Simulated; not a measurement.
How long does CCSD(T) take for SnH2OBrCl?

SnH2OBrCl (SMILES [OH][SnH]([Cl])[Br]) has 6 atoms, and is taken here as neutral and with spin multiplicity 1. A run at the CCSD(T)/def2-TZVPP level (199 basis functions) took 2.0 min, on 4 threads of an Arm Neoverse V1. Every run below took under five minutes.

Neighbour distances include: Sn–Br 2.46 Å, Sn–Cl 2.31 Å, Sn–O 1.94 Å, Sn–H 1.69 Å. Single points, run with an electronic-structure code. Settings: core potential. Each one ran with 4 threads of an Arm Neoverse V1.

Method      Basis                       Energy (hartree)  Correlation energy (hartree)  HOMO–LUMO gap (eV)  Dipole (D)  Wall time  Notes
BLYP-D4     def2-TZVPP (199 functions)  −3325.20918       –                             4.43                –           1.7 s
revPBE-D4   def2-TZVPP (199 functions)  −3324.96906       –                             4.59                –           1.8 s
B97M-V      def2-TZVPP (199 functions)  −3324.64241       –                             5.29                –           7.5 s
r²SCAN-D4   def2-TZVPP (199 functions)  −3325.24593       –                             5.13                0.85        4.8 s      also forces
HSE06       def2-TZVPP (199 functions)  −3324.71100       –                             –                   –           3.0 s
PBE0-D4     def2-TZVPP (199 functions)  −3324.72462       –                             6.83                –           3.0 s
r²SCAN0-D4  def2-TZVPP (199 functions)  −3325.20036       –                             7.19                –           4.8 s
PBE-QIDH    def2-TZVPP (199 functions)  −3324.12328       –                             –                   –           5.5 s      19 frozen orbitals
MP2         def2-QZVPP (358 functions)  −3323.12351       −1.59525                      –                   –           14 s       19 frozen orbitals
RPA@PBE     def2-TZVPP (199 functions)  −3322.92286       −1.52893                      –                   –           4.6 s      19 frozen orbitals
CCSD(T)     def2-TZVPP (199 functions)  −3322.53535       −1.07602                      –                   –           2.0 min    19 frozen orbitals

On like hardware and at like settings, PBE-QIDH/def2-TZVPP took about 3.2 times as long as BLYP-D4/def2-TZVPP, RPA@PBE/def2-TZVPP about 2.7 times and CCSD(T)/def2-TZVPP about 72 times. No ratio to BLYP-D4/def2-TZVPP is drawn for r²SCAN-D4/def2-TZVPP or MP2/def2-QZVPP, since the runs differ in settings.

The CCSD(T)/def2-TZVPP run was launched with:
    dft run in.yaml --threads 4 --pin off --events-out ev --progress --plain --max-ram 10444MiB

Times are wall-clock times, each measured once on a host shared with other jobs, which makes it rough. The times of the program are those of a development build of December 2026. Unless noted, its times include a search for a lower state from other starts. The results hold for the settings shown, and need not be converged.
